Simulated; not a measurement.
# How long does r²SCAN take for CH5AlSb?

CH5AlSb has 8 atoms, and is taken here as neutral and with spin multiplicity 2. A run at the r²SCAN-D4/def2-SVP level (83 basis functions) took 2.7 s, on 2 threads of an Arm Neoverse V2. Every run below took under ten seconds.

Neighbour distances: Al–Sb 2.73 Å, Al–C 1.99 Å, Al–H 1.56 to 1.62 Å, C–H 1.10 Å. Single points, computed with an electronic-structure code. Settings: unrestricted. Each run used 2 threads of an Arm Neoverse V2.

| Method | Basis | Energy (hartree) | Wall time | Notes |
| --- | --- | --- | --- | --- |
| r²SCAN-D4 | def2-SVP (83 functions) | −523.66426 | 2.7 s | no search from other starts; core potential |
| HF | STO-3G (46 functions) | −6530.63902 | 1.6 s |  |

No cost ratio is given, since the runs differ in settings. ⟨S²⟩ of the unrestricted determinant reaches 1.42, against 0.75 for a pure spin state.

The r²SCAN-D4/def2-SVP run was launched with `dft run input.yaml --threads 2 --pin off --max-ram 4350MiB --events-out events.jsonl --progress --plain --runs-dir runs`.

Each time is the wall time of a single run on a host shared with other jobs, which makes it rough. The program was a development build of December 2026, and later builds may differ in speed. Unless noted, its times include a search for a lower state from other starts. The results hold for the settings shown, and need not be converged.
